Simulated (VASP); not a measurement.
# MgS (Fm-3m) in VASP: further runs

MgS is run at these levels: BLYP+D4, LAK, PBEsol; tasks: elastic constants, single point, equation of state.

Everything below comes from runs of VASP 6.6.1. Logs are shortened: lines on timing, memory, paths and dates and some standing lists are left out, and cuts for length are marked.

## (1) The cell of the first run

The structure is cubic, space group Fm-3m (No. 225). Conventional cell: a = 5.272 Å, b = 5.272 Å, c = 5.272 Å, α = 90.00°, β = 90.00°, γ = 90.00°. Within 3.5 Å of S (site symmetry m-3m) lie 6 Mg at 2.64 Å. Within 3.5 Å of Mg (site symmetry m-3m) lie 6 S at 2.64 Å.

## (2) Elastic constants, BLYP+D4 (18.31 Å³/atom)

Input file INCAR:

```
PREC     = Accurate       # precision mode
ENCUT    = 600            # plane-wave cutoff, eV
EDIFF    = 1E-8           # SCF threshold, eV
ISMEAR   = 0              # smearing method
SIGMA    = 0.01           # smearing width, eV
LREAL    = F              # projectors in reciprocal space
LASPH    = T              # aspherical terms in the spheres
NELM     = 100            # most SCF steps
ALGO     = Normal         # electronic algorithm
ISIF     = 3              # what is computed and relaxed
LWAVE    = F              # write WAVECAR
LCHARG   = F              # write CHGCAR
GGA      = B5             # functional
ALDAX    = 1.0          
AGGAX    = 1.0          
AGGAC    = 1.0          
ALDAC    = 0.0          
IVDW     = 13             # dispersion correction
VDW_S6   = 1.0          
VDW_S8   = 2.34076671   
VDW_A1   = 0.44488865   
VDW_A2   = 4.0933009    
NBANDS   = 11             # bands
IBRION   = 6              # ionic algorithm
NFREE    = 2            
POTIM    = 0.015          # step
NSW      = 1              # ionic steps
```

Input file KPOINTS:

```
Automatic mesh
0
Gamma
  7 7 7
```

Input file POSCAR:

```
MgS
1.0
    0.0000000000      2.6358861629      2.6358861629
    2.6358861629      0.0000000000      2.6358861629
    2.6358861629      2.6358861629      0.0000000000
S Mg
1 1
Direct
    0.5000000000      0.5000000000      0.5000000000
    0.0000000000      0.0000000000      0.0000000000
```

Potentials or basis: VASP PAW PBE potentials, release 64 (S, Mg).

Started as:

```
$ cat potpaw_PBE.64/S/POTCAR potpaw_PBE.64/Mg/POTCAR > POTCAR
$ mpirun -np 1 vasp_std > vasp.out
```

OUTCAR:

```text
PREC = Accurate
   ENCUT = 600
   EDIFF = 1E-8
   ISMEAR = 0
   LREAL = F
   LASPH = T
   NELM = 100
   ISIF = 3
   GGA = B5
   IVDW = 13
   IBRION = 6
   NFREE = 2
   POTIM = 0.015
   NSW = 1

 ion  position               nearest neighbor table
   1  0.500  0.500  0.500-   2 2.64   2 2.64   2 2.64   2 2.64   2 2.64   2 2.64
   2  0.000  0.000  0.000-   1 2.64   1 2.64   1 2.64   1 2.64   1 2.64   1 2.64

  LATTYP: Found a face centered cubic cell.
 ALAT       =     5.2717723258

  Lattice vectors:

 A1 = (   0.0000000000,   2.6358861629,   2.6358861629)
 A2 = (   2.6358861629,   0.0000000000,   2.6358861629)
 A3 = (   2.6358861629,   2.6358861629,   0.0000000000)

Analysis of symmetry for initial positions (statically):
=====================================================================
 Subroutine PRICEL returns:
 Original cell was already a primitive cell.

 Routine SETGRP: Setting up the symmetry group for a
 face centered cubic supercell.

 Subroutine GETGRP returns: Found 48 space group operations
 (whereof 48 operations were pure point group operations)
 out of a pool of 48 trial point group operations.

The static configuration has the point symmetry O_h .

Analysis of symmetry for dynamics (positions and initial velocities):
=====================================================================
 Subroutine PRICEL returns:
 Original cell was already a primitive cell.

 Routine SETGRP: Setting up the symmetry group for a
 face centered cubic supercell.

 Subroutine GETGRP returns: Found 48 space group operations
 (whereof 48 operations were pure point group operations)
 out of a pool of 48 trial point group operations.

The dynamic configuration has the point symmetry O_h .

 Subroutine INISYM returns: Found 48 space group operations
 (whereof 48 operations are pure point group operations),
 and found     1 'primitive' translations

----------------------------------------------------------------------------------------

                                     Primitive cell

  volume of cell :      36.6277

  direct lattice vectors                    reciprocal lattice vectors
     0.000000000  2.635886163  2.635886163    -0.189689527  0.189689527  0.189689527
     2.635886163  0.000000000  2.635886163     0.189689527 -0.189689527  0.189689527
     2.635886163  2.635886163  0.000000000     0.189689527  0.189689527 -0.189689527

  length of vectors
     3.727705960  3.727705960  3.727705960     0.328551899  0.328551899  0.328551899

  position of ions in fractional coordinates (direct lattice)
     0.500000000  0.500000000  0.500000000
     0.000000000  0.000000000  0.000000000

  ion indices of the primitive-cell ions
   primitive index   ion index
                 1           1
                 2           2

----------------------------------------------------------------------------------------

 KPOINTS: Automatic mesh

Automatic generation of k-mesh.
 Grid dimensions read from file:
 generate k-points for:    7    7    7

 Generating k-lattice:

  Cartesian coordinates                     Fractional coordinates (reciprocal lattice)
    -0.027098504  0.027098504  0.027098504     0.142857143  0.000000000  0.000000000
     0.027098504 -0.027098504  0.027098504     0.000000000  0.142857143  0.000000000
     0.027098504  0.027098504 -0.027098504     0.000000000  0.000000000  0.142857143

  Length of vectors
     0.046935986  0.046935986  0.046935986

  Shift w.r.t. Gamma in fractional coordinates (k-lattice)
     0.000000000  0.000000000  0.000000000

 Subroutine IBZKPT returns following result:
 ===========================================

 Found     20 irreducible k-points:

 Following reciprocal coordinates:
            Coordinates               Weight
  0.000000  0.000000  0.000000      1.000000
  0.142857  0.000000  0.000000      8.000000
  0.285714  0.000000  0.000000      8.000000
  0.428571  0.000000  0.000000      8.000000
  0.142857  0.142857  0.000000      6.000000
  0.285714  0.142857  0.000000     24.000000
[... 12 lines left out ...]
[... 48 lines left out ...]
     11      16.7188      0.00000
[... 309 lines left out ...]
 k-point    24 :       0.0000   -0.4286    0.1429
  band No.  band energies     occupation
      1      -7.3664      2.00000
      2      -0.5103      2.00000
      3       2.4028      2.00000
      4       3.0819      2.00000
      5       9.2176      0.00000
      6      10.0981      0.00000
      7      11.2484      0.00000
      8      13.7264      0.00000
      9      16.1529      0.00000
     10      16.8152      0.00000
     11      17.6717      0.00000

 [... further k-points ...]

------------------------ aborting loop because EDIFF is reached ----------------------------------------

  DFT-D4 for vdW energy calculation

  Edisp (eV):   -1.06231
[... 25 lines left out ...]
  FREE ENERGIE OF THE ION-ELECTRON SYSTEM (eV)
  ---------------------------------------------------
  free  energy   TOTEN  =        -8.5657132789 eV

  energy  without entropy=       -8.5657132789  energy(sigma->0) =       -8.56571328

 INTERNAL STRAIN TENSORS FROM STRAINED CELLS
 ============================================

 INTERNAL STRAIN TENSOR FOR ION    1 for displacements in x,y,z  (eV/Angst):
          X           Y           Z          XY          YZ          ZX
  --------------------------------------------------------------------------------
  x     0.00000     0.00000     0.00000     0.00000     0.00000    -0.00000
  y     0.00000    -0.00000    -0.00000     0.00000     0.00000    -0.00000
  z    -0.00000     0.00000     0.00000    -0.00000    -0.00000     0.00000

 INTERNAL STRAIN TENSORS FROM DISPLACED ATOMS
 ============================================

 INTERNAL STRAIN TENSOR FOR ION    1 for displacements in x,y,z  (eV/Angst):
          X           Y           Z          XY          YZ          ZX
  --------------------------------------------------------------------------------
  x     0.00000     0.00000     0.00000     0.00000     0.00000     0.00000
  y     0.00000     0.00000     0.00000     0.00000     0.00000     0.00000
  z     0.00000     0.00000     0.00000     0.00000     0.00000     0.00000

 INTERNAL STRAIN TENSOR FOR ION    2 for displacements in x,y,z  (eV/Angst):
          X           Y           Z          XY          YZ          ZX
  --------------------------------------------------------------------------------
  x     0.00000     0.00000     0.00000     0.00000     0.00000     0.00000
  y     0.00000     0.00000     0.00000     0.00000     0.00000     0.00000
  z     0.00000     0.00000     0.00000     0.00000     0.00000     0.00000

 Eigenvectors and eigenvalues of the dynamical matrix
 ----------------------------------------------------

   1 f  =    5.829628 THz    36.628636 2PiTHz  194.455474 cm-1    24.109395 meV
             X         Y         Z           dx          dy          dz
      2.635886  2.635886  2.635886    -0.657146    0.000000    0.000000
      0.000000  0.000000  0.000000     0.753764    0.000000    0.000000
[... 21 lines left out ...]
   6 f/i=    0.003996 THz     0.025109 2PiTHz    0.133300 cm-1     0.016527 meV
             X         Y         Z           dx          dy          dz
      2.635886  2.635886  2.635886     0.000000    0.000000    0.753764
      0.000000  0.000000  0.000000     0.000000    0.000000    0.657146

--------------------------------------------------------------------------------------------------------

 ELASTIC MODULI CONTR FROM IONIC RELAXATION (kBar)
 Direction    XX          YY          ZZ          XY          YZ          ZX
 --------------------------------------------------------------------------------
 XX           0.0000      0.0000      0.0000      0.0000      0.0000      0.0000
 YY           0.0000      0.0000      0.0000      0.0000      0.0000      0.0000
 ZZ           0.0000      0.0000      0.0000      0.0000      0.0000      0.0000
 XY           0.0000      0.0000      0.0000      0.0000      0.0000      0.0000
 YZ           0.0000      0.0000      0.0000      0.0000      0.0000      0.0000
 ZX           0.0000      0.0000      0.0000      0.0000      0.0000      0.0000
 --------------------------------------------------------------------------------

 TOTAL ELASTIC MODULI (kBar)
 Direction    XX          YY          ZZ          XY          YZ          ZX
 --------------------------------------------------------------------------------
 XX        1204.0121    396.9372    396.9372      0.0000     -0.0000      0.0000
 YY         396.9372   1204.0121    396.9372      0.0000      0.0000      0.0000
 ZZ         396.9372    396.9372   1204.0121      0.0000     -0.0000      0.0000
 XY           0.0000      0.0000      0.0000    568.4175      0.0000      0.0000
 YZ          -0.0000      0.0000     -0.0000      0.0000    568.4175      0.0000
 ZX           0.0000      0.0000      0.0000      0.0000      0.0000    568.4175
 --------------------------------------------------------------------------------
```

It took 6.2 min on 1 thread of AMD EPYC 9R45 (Zen 5), shared host; peak memory 0.21 GiB.

Results:

- Elastic constants C11, C12, C44: 116, 35, 57 GPa
- Voigt bulk modulus: 62 GPa
- Highest phonon frequency at Γ, LO-TO splitting left out: 194 cm⁻¹
- Dispersion energy per atom: -0.531 eV

Phonon frequencies in cm⁻¹ (negative: imaginary):
| q point | frequencies |
| --- | --- |
| (0.000, 0.000, 0.000) | 0 0 0 194 194 194 |

Elastic tensor in Voigt notation (GPa, in the Cartesian axes of the cell as first typed):
```
116  35  35   0   0   0
 35 116  35   0   0   0
 35  35 116   0   0   0
  0   0   0  57   0   0
  0   0   0   0  57   0
  0   0   0   0   0  57
```

Clamped-ion elastic tensor (GPa):
```
116  35  35   0   0   0
 35 116  35   0   0   0
 35  35 116   0   0   0
  0   0   0  57   0   0
  0   0   0   0  57   0
  0   0   0   0   0  57
```

Pressure term: the cell is under a tension of 4.3 GPa (a pressure of −4.3 GPa), the mean of the first three numbers on the first "in kB" line of OUTCAR. By the convention of its IBRION = 6 tables, VASP leaves the pressure out of the nine constants of the upper-left block (C11, C12, …, C33). The slopes of stress against strain, which give the moduli and decide stability, include it. So 4.3 GPa was taken from those nine, and the others, such as C44, are unchanged. That makes C11 116 GPa in place of 120, and the Voigt bulk modulus 62 GPa in place of 67. The table in the OUTCAR excerpt is as VASP printed it.

Caveat: the cell is under stress, which shifts elastic constants; the PAW data sets were made with another functional, which shifts forces and pressure a little.

## (3) Single point, LAK

This run uses another cell than the first one, of 17.61 Å³/atom.

Input file INCAR:

```
METAGGA = LAK
ISMEAR = -5
LWAVE = F
LCHARG = F
NBANDS = 20
PREC = Accurate
LASPH = T
LREAL = F
ALGO = Normal
EDIFF = 1E-6
NELM = 120
GGA_COMPAT = F
ENCUT = 520
EFERMI = MIDGAP
LMIXTAU = T
NEDOS = 4001
LORBIT = 11
KPAR = 2
```

Input file KPOINTS:

```
Automatic mesh
0
Gamma
  27 27 27
  0 0 0
```

Input file POSCAR:

```
MgS
1.0
    0.0000000000      2.6016500000      2.6016500000
    2.6016500000      0.0000000000      2.6016500000
    2.6016500000      2.6016500000      0.0000000000
S Mg
1 1
Direct
    0.5000000000      0.5000000000      0.5000000000
    0.0000000000      0.0000000000      0.0000000000
```

Potentials or basis: VASP PAW PBE potentials, release 64 (S, Mg).

Started as:

```
$ cat potpaw_PBE.64/S/POTCAR potpaw_PBE.64/Mg/POTCAR > POTCAR
$ mpirun -np 2 vasp_std > vasp.out
```

Wall time 20 min (2 MPI ranks of Intel Xeon Platinum 8375C at 2.90GHz (Ice Lake), shared host); peak memory 0.43 GiB.

It converged, with:

```
Free energy                                           : -6.1817 eV
Pressure                                              : 0.2 GPa
Band gap on the k mesh                                : 3.73 eV (least direct gap 5.23 eV)
Valence electrons inside the program's atomic spheres : S 3.87; Mg 0.28
```

Levels at points of the mesh, in eV from the valence-band top:
```tsv
k point	band 2	band 3	band 4	band 5	band 6	band 7
(0.00, 0.00, 0.00)	0.00	0.00	0.00	5.23	8.94	8.94
```

Caveat: the PAW data sets were made with another functional, which shifts forces and pressure a little; an odd mesh through Γ misses points on the zone boundary, where band edges can lie.

## (4) Equation of state, PBEsol

This run uses another cell than the first one, of 17.61 Å³/atom.

Input file POSCAR.step1:

```
MgS
1.0
    0.0000000000      2.5303357197      2.5303357197
    2.5303357197      0.0000000000      2.5303357197
    2.5303357197      2.5303357197      0.0000000000
S Mg
1 1
Direct
    0.5000000000      0.5000000000      0.5000000000
    0.0000000000      0.0000000000      0.0000000000
```

Input file POSCAR.step2:

```
MgS
1.0
    0.0000000000      2.5664882573      2.5664882573
    2.5664882573      0.0000000000      2.5664882573
    2.5664882573      2.5664882573      0.0000000000
S Mg
1 1
Direct
    0.5000000000      0.5000000000      0.5000000000
    0.0000000000      0.0000000000      0.0000000000
```

Input file POSCAR.step3:

```
MgS
1.0
    0.0000000000      2.6016500000      2.6016500000
    2.6016500000      0.0000000000      2.6016500000
    2.6016500000      2.6016500000      0.0000000000
S Mg
1 1
Direct
    0.5000000000      0.5000000000      0.5000000000
    0.0000000000      0.0000000000      0.0000000000
```

Input file POSCAR.step4:

```
MgS
1.0
    0.0000000000      2.6358861629      2.6358861629
    2.6358861629      0.0000000000      2.6358861629
    2.6358861629      2.6358861629      0.0000000000
S Mg
1 1
Direct
    0.5000000000      0.5000000000      0.5000000000
    0.0000000000      0.0000000000      0.0000000000
```

Input file POSCAR.step5:

```
MgS
1.0
    0.0000000000      2.6692553530      2.6692553530
    2.6692553530      0.0000000000      2.6692553530
    2.6692553530      2.6692553530      0.0000000000
S Mg
1 1
Direct
    0.5000000000      0.5000000000      0.5000000000
    0.0000000000      0.0000000000      0.0000000000
```

Input file INCAR:

```
GGA = PS ; ISMEAR = 0
SIGMA = 0.03 ; LWAVE = F
LCHARG = F ; ISIF = 2
NSW = 0 ; PREC = Accurate
LASPH = T ; LREAL = F
ALGO = Normal ; EDIFF = 1E-6
NELM = 120 ; GGA_COMPAT = F
ENCUT = 340 ; EFERMI = MIDGAP
```

Input file KPOINTS:

```
Automatic mesh
0
Gamma
  7 7 7
  0 0 0
```

Started as:

```
$ cat potpaw_PBE.64/S/POTCAR potpaw_PBE.64/Mg/POTCAR > POTCAR
$ cp POSCAR.step1 POSCAR
$ mpirun -np 1 vasp_std > vasp.out
$ cp POSCAR.step2 POSCAR
$ mpirun -np 1 vasp_std > vasp.out
$ cp POSCAR.step3 POSCAR
$ mpirun -np 1 vasp_std > vasp.out
$ cp POSCAR.step4 POSCAR
$ mpirun -np 1 vasp_std > vasp.out
$ cp POSCAR.step5 POSCAR
$ mpirun -np 1 vasp_std > vasp.out
```

Wall time 12 s (1 thread of Intel Xeon 6975P-C (Granite Rapids), shared host); peak memory 0.13 GiB.

It converged, with:

```yaml
Equilibrium_volume: 17.36 Å³/atom
Bulk_modulus: 79 GPa
Pressure_derivative_of_the_bulk_modulus: "4.1 (rough: it moves with the points fitted)"
```

Energy against volume, from the lowest point:
```
volume (Å³/atom)  energy (meV/atom)
          16.201              20.76
          16.905               2.28
          17.609               0.00
          18.314              10.87
          19.018              32.42
```

Caveat: the PAW data sets were made with another functional, which shifts forces and pressure a little.

## (5) Equation of state, PBEsol

This run uses another cell than the first one, of 17.61 Å³/atom.

Input file POSCAR.step1:

```
MgS
1.0
    0.0000000000      2.5211344177      2.5211344177
    2.5211344177      0.0000000000      2.5211344177
    2.5211344177      2.5211344177      0.0000000000
S Mg
1 1
Direct
    0.5000000000      0.5000000000      0.5000000000
    0.0000000000      0.0000000000      0.0000000000
```

Input file POSCAR.step2:

```
MgS
1.0
    0.0000000000      2.5485401997      2.5485401997
    2.5485401997      0.0000000000      2.5485401997
    2.5485401997      2.5485401997      0.0000000000
S Mg
1 1
Direct
    0.5000000000      0.5000000000      0.5000000000
    0.0000000000      0.0000000000      0.0000000000
```

Input file POSCAR.step3:

```
MgS
1.0
    0.0000000000      2.5753689102      2.5753689102
    2.5753689102      0.0000000000      2.5753689102
    2.5753689102      2.5753689102      0.0000000000
S Mg
1 1
Direct
    0.5000000000      0.5000000000      0.5000000000
    0.0000000000      0.0000000000      0.0000000000
```

Input file POSCAR.step4:

```
MgS
1.0
    0.0000000000      2.6016500000      2.6016500000
    2.6016500000      0.0000000000      2.6016500000
    2.6016500000      2.6016500000      0.0000000000
S Mg
1 1
Direct
    0.5000000000      0.5000000000      0.5000000000
    0.0000000000      0.0000000000      0.0000000000
```

Input file POSCAR.step5:

```
MgS
1.0
    0.0000000000      2.6274105862      2.6274105862
    2.6274105862      0.0000000000      2.6274105862
    2.6274105862      2.6274105862      0.0000000000
S Mg
1 1
Direct
    0.5000000000      0.5000000000      0.5000000000
    0.0000000000      0.0000000000      0.0000000000
```

Input file POSCAR.step6:

```
MgS
1.0
    0.0000000000      2.6526756995      2.6526756995
    2.6526756995      0.0000000000      2.6526756995
    2.6526756995      2.6526756995      0.0000000000
S Mg
1 1
Direct
    0.5000000000      0.5000000000      0.5000000000
    0.0000000000      0.0000000000      0.0000000000
```

Input file POSCAR.step7:

```
MgS
1.0
    0.0000000000      2.6774684982      2.6774684982
    2.6774684982      0.0000000000      2.6774684982
    2.6774684982      2.6774684982      0.0000000000
S Mg
1 1
Direct
    0.5000000000      0.5000000000      0.5000000000
    0.0000000000      0.0000000000      0.0000000000
```

Input file INCAR:

```
GGA = PS ; ISMEAR = 0
SIGMA = 0.03 ; LWAVE = F
LCHARG = F ; ISIF = 2
NSW = 0 ; PREC = Accurate
LASPH = T ; LREAL = F
ALGO = Normal ; EDIFF = 1E-7
NELM = 120 ; GGA_COMPAT = F
ENCUT = 650 ; EFERMI = MIDGAP
```

Input file KPOINTS:

```
Automatic mesh
0
Gamma
  12 12 12
  0 0 0
```

Started as:

```
$ cat potpaw_PBE.64/S/POTCAR potpaw_PBE.64/Mg/POTCAR > POTCAR
$ cp POSCAR.step1 POSCAR
$ mpirun -np 1 vasp_std > vasp.out
$ cp POSCAR.step2 POSCAR
$ mpirun -np 1 vasp_std > vasp.out
$ cp POSCAR.step3 POSCAR
$ mpirun -np 1 vasp_std > vasp.out
$ cp POSCAR.step4 POSCAR
$ mpirun -np 1 vasp_std > vasp.out
$ cp POSCAR.step5 POSCAR
$ mpirun -np 1 vasp_std > vasp.out
$ cp POSCAR.step6 POSCAR
$ mpirun -np 1 vasp_std > vasp.out
$ cp POSCAR.step7 POSCAR
$ mpirun -np 1 vasp_std > vasp.out
```

Wall time 2 min (1 thread of Intel Xeon 6975P-C (Granite Rapids), shared host); peak memory 0.19 GiB.

It converged, with:

```
Equilibrium volume                      : 17.36 Å³/atom
Bulk modulus                            : 79 GPa
Pressure derivative of the bulk modulus : 4.1
```

Energy against volume, from the lowest point:
```tsv
volume (Å³/atom)	energy (meV/atom)
16.025	27.99
16.553	9.08
17.081	0.23
17.609	0.00
18.138	7.15
18.666	20.61
19.194	39.48
```

Caveat: the PAW data sets were made with another functional, which shifts forces and pressure a little.

## (6) Summary

| task | level | cell | k mesh | cutoff (eV) | smearing | dipole correction | ions in elastic constants | tolerance level | purpose | K density | V0 of scaled cells (Å³/atom) | B0 (GPa) |
| --- | --- | --- | --- | --- | --- | --- | --- | --- | --- | --- | --- | --- |
| elastic constants | BLYP+D4 | a = 3.728 Å, angles 60.0°, 2 atoms | 7 × 7 × 7 | 600 | gaussian 0.01 eV | no | relaxed | - | - | - | - | - |
| single point | LAK | a = 3.679 Å, angles 60.0°, 2 atoms | 27 × 27 × 27 | 520 | tetrahedron | - | - | standard | density of states | 7 × 7 × 7 | - | - |
| equation of state | PBEsol | a = 3.679 Å, angles 60.0°, 2 atoms | 7 × 7 × 7 | 340 | gaussian 0.03 eV | - | - | standard | equation of state | - | 17.36 | 79 |
| equation of state | PBEsol | a = 3.679 Å, angles 60.0°, 2 atoms | 12 × 12 × 12 | 650 | gaussian 0.03 eV | - | - | standard | equation of state | - | 17.36 | 79 |

Alike in all rows: potentials or basis VASP PAW PBE potentials, release 64 (S, Mg); no spin polarisation.

Caveats: the PAW data sets were made with another functional, which shifts forces and pressure a little; the cell is under stress, which shifts elastic constants (at least some runs); an odd mesh through Γ misses points on the zone boundary, where band edges can lie (at least some runs).

Absolute energies hang on the potentials; compare differences alone.
